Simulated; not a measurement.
# The cost of calculations on WGe

The system is a crystal of composition WGe. A run at the r²SCAN level (8 atoms, 6×6×6 k mesh) finished in 20 s, on 1 thread of an Intel Xeon Gold 6455B (Sapphire Rapids). Every run below took under a minute.

Cell: 8 atoms, space group P2_13, edges of 5.005 Å, angles of 90°, 15.67 Å³ per atom. Single points with forces and stress, computed with an electronic-structure code. Settings: no spin polarisation. Each run used 1 thread of an Intel Xeon Gold 6455B (Sapphire Rapids).

| Method | Basis | k mesh | Gap (eV) | Pressure (GPa) | Largest force (eV/Å) | Wall time |
| --- | --- | --- | --- | --- | --- | --- |
| PBE | PAW, 420 eV | 4×4×4 | none | 0.1 | 0.068 | 4.2 s |
| r²SCAN | PAW, 500 eV | 6×6×6 | none | −4.6 | 0.175 | 20 s |

No cost ratio is given, since the runs differ in settings.

The r²SCAN run was launched with `dft run input.yaml --threads 1 --pin off --max-ram 2560MiB --backend cpu --events-out ev --progress --plain --runs-dir out`.

Times are wall-clock times, each measured once on a shared host, where other jobs can slow it. The program was a development build of December 2026, and later builds may differ in speed. The results hold for the settings shown, and need not be converged.
